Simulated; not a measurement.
# Timings for CH9NSbSi: r²SCAN and PBE0

CH9NSbSi (SMILES C[SiH2][NH2+][SbH2]) has 13 atoms, and is taken here with a charge of +1 and with spin multiplicity 3, which need not be its ground state. A run at the PBE0/def2-TZVPD level (254 basis functions) finished in 15 s, on 2 threads of an Arm Neoverse V2. Every run below took under a minute.

Neighbour distances include: Sb–N 2.29 Å, Si–N 1.90 Å, Si–C 1.87 Å, Sb–H 1.74 Å. Single point, computed with an electronic-structure code. Settings: def2-TZVPD (254 functions); unrestricted; core potential. PBE0 took 15 s on 2 threads of an Arm Neoverse V2. Result: energy −627.47239 hartree.

Another geometry was used too. Neighbour distances include: Sb–N 2.22 Å, Si–N 1.88 Å, Si–C 1.89 Å, Sb–H 1.69 Å. Single point, run with an electronic-structure code. Settings: def2-SVP (117 functions); unrestricted; no search from other starts; core potential. r²SCAN-D4 took 3.9 s on 2 threads of an Arm Neoverse V2. Result: energy −627.48686 hartree.

The PBE0/def2-TZVPD run was launched with `dft run input.yaml --threads 2 --pin off --max-ram 4350MiB --events-out events.jsonl --progress --plain --runs-dir runs`.

Times are wall-clock times, each measured once on a shared host, where other jobs can slow it. The program was a development build of December 2026, and later builds may differ in speed. Unless noted, its times include a search for a lower state from other starts. Results belong to these settings; their convergence is not shown here.
